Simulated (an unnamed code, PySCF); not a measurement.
# How long does CCSD(T) take for C3H5BN2O2?

C3H5BN2O2 (SMILES OB(O)c1cc[nH]n1) has 13 atoms, and is taken here as neutral and with spin multiplicity 1. A run at the CCSD(T)/def2-SVP level (137 basis functions) took 29 s in the unnamed code, on 4 threads of an Arm Neoverse V2.

Neighbour distances include: N–N 1.33 Å, C–N 1.35 to 1.36 Å, B–O 1.36 Å, C–C 1.38 to 1.42 Å. Single points, run with the unnamed code. Each one ran with 4 threads of an Arm Neoverse V2.
- MP2 (def2-TZVPP, 318 functions; 8 frozen orbitals): 9.0 s; energy −401.53632 hartree, correlation energy −1.44992 hartree
- CCSD(T) (def2-SVP, 137 functions; 8 frozen orbitals): 29 s; energy −400.86516 hartree, correlation energy −1.24390 hartree

No ratio is drawn from the two times, since the runs differ in settings.

Another geometry was used too. Neighbour distances include: N–N 1.32 Å, B–O 1.35 to 1.36 Å, C–N 1.33 to 1.35 Å, C–C 1.37 to 1.42 Å. NMR calculation with field gradients, run with PySCF 2.14.0 (with in-house routines). Settings: pcSseg-1 (161 functions); density fitting; PBE0. Result: mean C shielding 54.0 ppm, mean H shielding 25.48 ppm, HOMO–LUMO gap 7.24 eV.

Another geometry was used too. Neighbour distances include: N–N 1.33 Å, C–N 1.33 to 1.35 Å, B–O 1.35 to 1.36 Å, C–C 1.37 to 1.41 Å. Single point, computed with the unnamed code. Settings: def2-SVP (137 functions); no search from other starts. r²SCAN-D4 took 1.6 s on 4 threads of an Arm Neoverse V2. Result: energy −401.72489 hartree.

The CCSD(T)/def2-SVP run was launched with `dft run input.yaml --threads 4 --pin off --max-ram 7830MiB --events-out events.jsonl --progress --plain --runs-dir runs`.

Each time is the wall time of a single run on a host shared with other jobs, which makes it rough. The unnamed code was a development build of December 2026, and later builds may differ in speed. Unless noted, its times include a search for a lower state from other starts. Results belong to these settings; their convergence is not shown here.
